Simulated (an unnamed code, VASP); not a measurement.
# The cost of calculations on WAg2O4

The system is a crystal of composition WAg2O4. A relaxation of cell and atoms at the r²SCAN+rVV10 level (7 atoms, 4×4×8 k mesh) needed 35 s in the unnamed code, on 4 threads of an Arm Neoverse V1.

Starting cell: 7 atoms, space group P4/mmm, edges of 5.665, 5.665 and 3.014 Å, angles of 90°, 13.82 Å³ per atom. Relaxation of cell and atoms, run with the unnamed code. Further output: fields on a grid. Settings: plane waves to 500 eV with PAW; a 4×4×8 k mesh; no spin polarisation. r²SCAN+rVV10 took 35 s on 4 threads of an Arm Neoverse V1. Result: relaxed volume 13.86 Å³/atom, no gap.

The cell is the same as at the start above. Single point with forces, stress and fields on a grid, computed with VASP 6.6.1. Settings: plane waves to 600 eV with PAW (Ag, O, W_sv); a 4×4×6 k mesh; no spin polarisation; PBEsol. Result: no gap, pressure 0.7 GPa, largest force 0.225 eV/Å.

The r²SCAN+rVV10 run was launched with `dft run input.yaml --threads 4 --pin off --max-ram 4608MiB --backend cpu --events-out ev --progress --plain --runs-dir out`.

Times are wall-clock times, each measured once on a host shared with other jobs, which makes it rough. The unnamed code was a development build of December 2026, and later builds may differ in speed. Results belong to these settings; their convergence is not shown here.
